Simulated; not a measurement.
How long does PBE0 take for SiH4TeO?

SiH4TeO (SMILES O[SiH2][TeH]) has 7 atoms, and is taken here as neutral and with spin multiplicity 3, which need not be its ground state. A run at the PBE0/def2-TZVPD level (178 basis functions) finished in 42 s, on 1 thread of an AMD EPYC (Zen 3). Every run below took under a minute.

Neighbour distances include: Si–Te 2.50 Å, Si–O 1.66 Å, Te–H 1.67 Å, Si–H 1.48 to 1.49 Å. Single point, computed with an electronic-structure code. Settings: def2-TZVPD (178 functions); unrestricted; core potential. PBE0 took 42 s on 1 thread of an AMD EPYC (Zen 3). Result: energy −634.90938 hartree.

Another geometry was used too. Neighbour distances include: Si–Te 2.49 Å, Si–O 1.63 Å, Te–H 1.65 Å, Si–H 1.45 to 1.46 Å. Single point, computed with an electronic-structure code. Settings: def2-SVP (78 functions); unrestricted; no search from other starts; core potential. r²SCAN-D4 took 11 s on 1 thread of an AMD EPYC (Zen 3). Result: energy −634.91542 hartree.

The PBE0/def2-TZVPD run was launched with:
    dft run input.yaml --threads 1 --pin off --max-ram 2610MiB --events-out events.jsonl --progress --plain --runs-dir runs

Each time is the wall time of a single run on a host shared with other jobs, which makes it rough. The times of the program are those of a development build of December 2026. Unless noted, its times include a search for a lower state from other starts. The results hold for the settings shown, and need not be converged.
